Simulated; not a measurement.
# Ca2Br4: results and run times by method

The system is a sheet of composition Ca2Br4. A run at the r²SCAN level (6 atoms, 6×6×1 k mesh) took 5.5 min, on 1 thread of an Intel Xeon at 2.5 GHz (Skylake/Cascade Lake).

Cell: 6 atoms, edges of 4.217, 4.217 and 41.863 Å, angles of 90°, 90° and 120°. Single points with forces, stress, bands on a path, DOS, Bader charges and populations, computed with an electronic-structure code. Settings: a 6×6×1 k mesh; no spin polarisation. Hardware for each run: 1 thread of an Intel Xeon at 2.5 GHz (Skylake/Cascade Lake).

| Method | Basis | Gap (eV) | Largest force (eV/Å) | Wall time | Notes |
| --- | --- | --- | --- | --- | --- |
| PBE-D3(BJ) | PAW, 420 eV | 4.73 | 0.004 | 3.0 min | also fields on a grid |
| r²SCAN | PAW, 500 eV | 5.28 | 0.051 | 5.5 min |  |

No cost ratio is given, since the runs differ in settings.

The r²SCAN run was launched with `dft run input.yaml --threads 1 --pin off --max-ram 2560MiB --backend cpu --events-out ev --progress --plain --runs-dir out`.

Each time is the wall time of a single run on a shared host, where other jobs can slow it. The times of the program are those of a development build of December 2026. Gaps are read on the k mesh, which can miss the band edges. Results belong to these settings; their convergence is not shown here.
